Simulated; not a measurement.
# RuCN3 at 2 levels of theory: results, times and hardware

The system is a crystal of composition RuCN3. A run at the r²SCAN level (5 atoms, 12×12×12 k mesh) took 28 s, on 1 thread of an Intel Xeon Platinum 8488C (Sapphire Rapids). Every run below took under a minute.

Starting cell: 5 atoms, space group R32, edges of 4.234 Å, angles of 71°, 13.17 Å³ per atom. Relaxation of cell and atoms, computed with an electronic-structure code. Further output: populations. Settings: plane waves to 420 eV with PAW; a 3×3×3 k mesh; spin-polarised. PBE took 28 s on 1 thread of an AMD EPYC 7R43 (Zen 3). Result: relaxed volume 9.19 Å³/atom, no gap, net moment 0.40 μB.

Another cell: 5 atoms, space group R32, edges of 3.676 Å, angles of 75.9°, 9.16 Å³ per atom. Single point with forces and stress, run with an electronic-structure code. Settings: plane waves to 500 eV with PAW; a 12×12×12 k mesh; no spin polarisation. r²SCAN took 28 s on 1 thread of an Intel Xeon Platinum 8488C (Sapphire Rapids). Result: no gap, pressure −4.9 GPa, largest force 0.194 eV/Å.

The r²SCAN run was launched with `dft run input.yaml --threads 1 --pin off --max-ram 2560MiB --backend cpu --events-out ev --progress --plain --runs-dir out`.

Times are wall-clock times, each measured once on a shared host, where other jobs can slow it. The program was a development build of December 2026, and later builds may differ in speed. The 3×3×3 mesh is coarse, and a denser one would cost more. Results belong to these settings; their convergence is not shown here.
